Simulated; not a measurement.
GaClF at 12 levels of theory: results, times and hardware

GaClF has 3 atoms, and is taken here with a charge of +1 and with spin multiplicity 5, which need not be its ground state. A run at the CCSDT(Q)/cc-pVDZ level (59 basis functions) took 2.9 min, on 1 thread of an Arm Neoverse V1. Every run below took under five minutes.

Neighbour distances: Ga–Cl 2.35 Å, Ga–F 1.88 Å. Single points, computed with an electronic-structure code. Settings: cc-pVDZ (59 functions). Each run used 1 thread of an Arm Neoverse V1.

Method    Energy (hartree)  Correlation energy (hartree)  Wall time  Notes
LDA       −2479.12031       –                             6.5 s      unrestricted
PBE       −2483.71947       –                             15 s       unrestricted
r²SCAN    −2484.20672       –                             25 s       unrestricted; also forces
HF        −2481.66289       –                             10 s       unrestricted
B3LYP     −2484.34179       –                             7.0 s      unrestricted
PBE0      −2483.78536       –                             7.5 s      unrestricted; also forces
ωB97M-V   −2484.12620       –                             33 s       unrestricted; also forces
B2PLYP    −2483.64975       –                             17 s       20 frozen orbitals; unrestricted
MP2       −2481.95653       −0.30432                      30 s       15 frozen orbitals; restricted open-shell
RPA@PBE   −2482.15045       −0.60247                      20 s       20 frozen orbitals; unrestricted
CCSD(T)   −2481.98812       −0.33593                      65 s       20 frozen orbitals; restricted open-shell; also forces
CCSDT(Q)  −2481.99328       −0.33037                      2.9 min    20 frozen orbitals; unrestricted

No ratio to PBE is drawn for the higher levels, because of different settings or searches for a lower state. The T1 diagnostic reaches 0.062, so coupled cluster is less dependable here than usual.

The CCSDT(Q) run was launched with:
    dft run in.yaml --threads 1 --pin off --events-out ev --progress --plain --max-ram 2393MiB

Times are wall-clock times, each measured once on a host shared with other jobs, which makes it rough. The program was a development build of December 2026, and later builds may differ in speed. Unless noted, its times include a search for a lower state from other starts. Results belong to these settings; their convergence is not shown here.
